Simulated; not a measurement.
# How long does HSE06 take for Hf32O63?

The system is a supercell of composition Hf32O63. A run at the HSE06 level (95 atoms, 1×1×1 k mesh) finished in 24 s, on one NVIDIA H100 GPU and 4 threads of an AMD EPYC 7R13 (Zen 3). Every run below took under five minutes.

Cell: 95 atoms, edges of 10.323, 10.425 and 10.705 Å, angles of 90°, 99.7° and 90°, 11.96 Å³ per atom. Single points with forces, run with an electronic-structure code. Settings: no spin polarisation. Each one ran with one NVIDIA H100 GPU and 4 threads of an AMD EPYC 7R13 (Zen 3).
- PBE (plane waves to 420 eV with PAW (an earlier set); 1×1×1 shifted mesh): 5.9 s; gap 1.75 eV, largest force 0.044 eV/Å
- r²SCAN (plane waves to 500 eV with PAW (an earlier set); 1×1×1 mesh): 4.6 s; gap 2.02 eV, largest force 0.185 eV/Å
- HSE06 (plane waves to 420 eV with PAW (an earlier set); 1×1×1 mesh): 24 s; gap 2.68 eV, largest force 0.264 eV/Å

No ratio to PBE is drawn for r²SCAN or HSE06, since the runs differ in settings.

Another structure of this composition, at the start: 95 atoms, edges of 10.192, 10.353 and 10.541 Å, angles of 90°, 99.6° and 90°, 11.54 Å³ per atom. Relaxation of the atoms, run with an electronic-structure code. Further output: populations and analysis of states. Settings: plane waves to 420 eV with PAW; a 1×1×1 shifted k mesh; no spin polarisation; symmetry off. HSE06 took 2.7 min on one NVIDIA GB300 GPU and 8 threads of an Arm Neoverse V2. Result: gap 2.48 eV.

The HSE06 (relaxation) run was launched with `dft run in.yaml --threads 8 --pin off --max-ram 76000MiB --runs-dir r --events-out ev --progress --plain --backend cuda --devices 0,`.

Each time is the wall time of a single run on a shared host, where other jobs can slow it. Other jobs may have used the GPU too. The times of the program are those of a development build of December 2026. Gaps lie between the cell's highest filled and lowest empty level on the k mesh. The results hold for the settings shown, and need not be converged.
